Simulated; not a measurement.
# Zr2P2: results and run times by method

Zr2P2 has 4 atoms, and is taken here as neutral and with spin multiplicity 5, which need not be its ground state. A run at the RPA@PBE/def2-TZVP level (154 basis functions) needed 7.0 s, on 4 threads of an Arm Neoverse V2, building on an earlier run. Every run below took under five minutes.

Neighbour distances: Zr–Zr 2.90 Å, Zr–P 2.45 Å. Single points, computed with an electronic-structure code. Settings: unrestricted; no search from other starts. Hardware for each run: 4 threads of an Arm Neoverse V2.

| Method | Basis | Energy (hartree) | Correlation energy (hartree) | Wall time | Notes |
| --- | --- | --- | --- | --- | --- |
| LDA | def2-TZVP (154 functions) | −774.06634 | – | 1.9 s | core potential; started from an earlier run |
| PBE-D4 | def2-TZVP (154 functions) | −776.51235 | – | 3.8 s | core potential; started from an earlier run |
| r²SCAN-D4 | def2-TZVP (154 functions) | −776.77340 | – | 13 s | core potential; started from an earlier run |
| HF | STO-3G (72 functions) | −7680.24822 | – | 1.9 s |  |
| PBE0-D4 | def2-TZVP (154 functions) | −776.49579 | – | 7.0 s | core potential; started from an earlier run |
| r²SCANh-D4 | def2-TZVP (154 functions) | −776.73411 | – | 13 s | core potential; started from an earlier run |
| ωB97M-V | def2-TZVP (154 functions) | −776.53008 | – | 71 s | core potential; started from an earlier run |
| RPA@PBE | def2-TZVP (154 functions) | −775.74392 | −1.35209 | 7.0 s | 10 frozen orbitals; core potential; started from an earlier run |

No ratio to PBE-D4/def2-TZVP is drawn for the higher levels, because of a start from an earlier run.

The RPA@PBE/def2-TZVP run was launched with `dft run in.yaml --threads 4 --pin off --events-out ev --progress --plain --max-ram 3916MiB`.

Times are wall-clock times, each measured once on a shared host, where other jobs can slow it. The program was a development build of December 2026, and later builds may differ in speed. Results belong to these settings; their convergence is not shown here.
